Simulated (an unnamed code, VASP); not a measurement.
# The cost of calculations on Zn8Al16O33

The system is a supercell of composition Zn8Al16O33. A relaxation of the atoms at the HSE06 level (57 atoms, 1×1×1 shifted k mesh) needed 11 s in the unnamed code, on one NVIDIA GB200 GPU and 8 threads of an Arm Neoverse V2.

Starting cell: 57 atoms, edges of 8.091 Å, angles of 90°, 9.29 Å³ per atom. Relaxation of the atoms, run with the unnamed code. Further output: populations and analysis of states. Settings: plane waves to 420 eV with PAW; a 1×1×1 shifted k mesh; no spin polarisation; symmetry off. HSE06 took 11 s on one NVIDIA GB200 GPU and 8 threads of an Arm Neoverse V2. Result: gap 6.45 eV.

Cell: 57 atoms, edges of 8.091 Å, angles of 90°, 9.29 Å³ per atom. Its atoms' positions may differ from those above. Single point with forces and stress, computed with VASP 6.6.1. Settings: plane waves to 520 eV with PAW (Al, O, Zn); a 1×1×1 shifted k mesh; no spin polarisation; symmetry off; PBEsol with 1 MPI rank on a virtual AMD Turin. Result: gap 4.37 eV, pressure 4.1 GPa, largest force 0.256 eV/Å.

A busy host probably lengthened the run of PBEsol.

The HSE06 run was launched with `dft run in.yaml --threads 8 --pin off --max-ram 118750MiB --runs-dir r --events-out ev --progress --plain --backend cuda --devices 0, --max-vram 170GiB`.

Times are wall-clock times, each measured once on a shared host, where other jobs can slow it. Other jobs may have used the GPU too. The unnamed code was a development build of December 2026, and later builds may differ in speed. Gaps lie between the cell's highest filled and lowest empty level on the k mesh. The 1×1×1 mesh is coarse, and a denser one would cost more. The results hold for the settings shown, and need not be converged.
